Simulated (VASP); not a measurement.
# What PBE and r²SCAN cost for TaW11S24

The system is a supercell of composition TaW11S24 with a charge of +1 per cell. A run at the r²SCAN level (36 atoms, 4×3×2 k mesh) took 11 min in VASP, on one NVIDIA H100 GPU and 1 MPI rank on an AMD EPYC 7R13 (Zen 3).

Cell: 36 atoms, edges of 6.360, 9.540 and 12.500 Å, angles of 90°, 90° and 120°, 18.24 Å³ per atom. Single points with forces and stress, run with VASP 6.6.1. Settings: plane waves to 520 eV with PAW (S, Ta_pv, W_sv); a 4×3×2 k mesh; no spin polarisation. Each one ran with one NVIDIA H100 GPU and 1 MPI rank on an AMD EPYC 7R13 (Zen 3).

| Method | Gap (eV) | Largest force (eV/Å) | Wall time | Notes |
| --- | --- | --- | --- | --- |
| PBE | none | 0.028 | 5.6 min |  |
| r²SCAN | none | 0.254 | 11 min | also field gradients |

No cost ratio is given, since the runs differ in settings. The time of r²SCAN includes a first step with PBE, which took 3.2 min.

Each step of the r²SCAN run was launched with `mpirun -np 1 vasp_std > vasp.out`.

Times are wall-clock times, each measured once on a shared host, where other jobs can slow it. Other jobs may have used the GPU too. The results hold for the settings shown, and need not be converged.
